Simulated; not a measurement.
# What PBE and CCSDT(Q) cost for CHFGa

CHFGa has 4 atoms, and is taken here as neutral and with spin multiplicity 4, which need not be its ground state. A run at the CCSDT(Q)/cc-pVDZ level (60 basis functions) took 84 s, on 1 thread of an Arm Neoverse V1. Every run below took under five minutes.

Neighbour distances: Ga–C 2.05 Å, C–F 1.35 Å, C–H 1.10 Å. Single points, computed with an electronic-structure code. Settings: cc-pVDZ (60 functions). Each run used 1 thread of an Arm Neoverse V1.

| Method | Energy (hartree) | Correlation energy (hartree) | Dipole (D) | Wall time | Notes |
| --- | --- | --- | --- | --- | --- |
| LDA | −2059.17261 | – | – | 2.0 s | unrestricted |
| PBE | −2062.77555 | – | – | 4.0 s | unrestricted |
| r²SCAN | −2063.13642 | – | 0.89 | 12 s | unrestricted; also forces |
| HF | −2060.98212 | – | – | 2.3 s | unrestricted |
| B3LYP | −2063.25678 | – | – | 3.3 s | unrestricted |
| PBE0 | −2062.81558 | – | 0.93 | 3.7 s | unrestricted; also forces |
| ωB97M-V | −2063.05856 | – | 0.93 | 17 s | unrestricted; also forces |
| PBE-QIDH | −2062.36230 | – | – | 5.5 s | 16 frozen orbitals; unrestricted |
| MP2 | −2076.43685 | −0.33222 | – | 4.1 s | 16 frozen orbitals; restricted open-shell; scalar-relativistic |
| RPA@PBE | −2061.48032 | −0.55015 | – | 7.0 s | 16 frozen orbitals; unrestricted |
| CCSD(T) | −2061.34017 | −0.35805 | – | 14 s | 16 frozen orbitals; unrestricted; also forces |
| CCSDT(Q) | −2061.34232 | −0.36020 | – | 84 s | 16 frozen orbitals; unrestricted |

No ratio to PBE is drawn for the higher levels, because of different settings or searches for a lower state. CCSDT(Q) lies 2.15 millihartree below CCSD(T).

The CCSDT(Q) run was launched with `dft run in.yaml --threads 1 --pin off --events-out ev --progress --plain --max-ram 2393MiB`.

Times are wall-clock times, each measured once on a shared host, where other jobs can slow it. The program was a development build of December 2026, and later builds may differ in speed. Unless noted, its times include a search for a lower state from other starts. The results hold for the settings shown, and need not be converged.
